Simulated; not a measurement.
# The cost of calculations on LiBi

The system is a crystal of composition LiBi. A relaxation of cell and atoms at the r²SCAN level (2 atoms, 16×16×14 k mesh) took 2.7 min, on 1 thread of an Arm Neoverse V1. Every run below took under five minutes.

Starting cell: 2 atoms, space group P4/mmm, edges of 3.321, 3.321 and 4.320 Å, angles of 90°, 23.82 Å³ per atom. Relaxations of cell and atoms, run with an electronic-structure code. Settings: a 16×16×14 k mesh; no spin polarisation.
- PBE-D3(BJ) (plane waves to 420 eV with PAW; also fields on a grid): 78 s on 1 thread of an Intel Xeon Platinum 8488C (Sapphire Rapids); relaxed volume 22.40 Å³/atom, no gap
- r²SCAN (plane waves to 500 eV with PAW): 2.7 min on 1 thread of an Arm Neoverse V1; relaxed volume 23.80 Å³/atom, no gap

No ratio is drawn from the two times, since the runs differ in hardware and settings.

The r²SCAN run was launched with `dft run input.yaml --threads 1 --pin off --max-ram 2560MiB --backend cpu --events-out ev --progress --plain --runs-dir out`.

Times are wall-clock times, each measured once on a host shared with other jobs, which makes it rough. The times of the program are those of a development build of December 2026. Results belong to these settings; their convergence is not shown here.
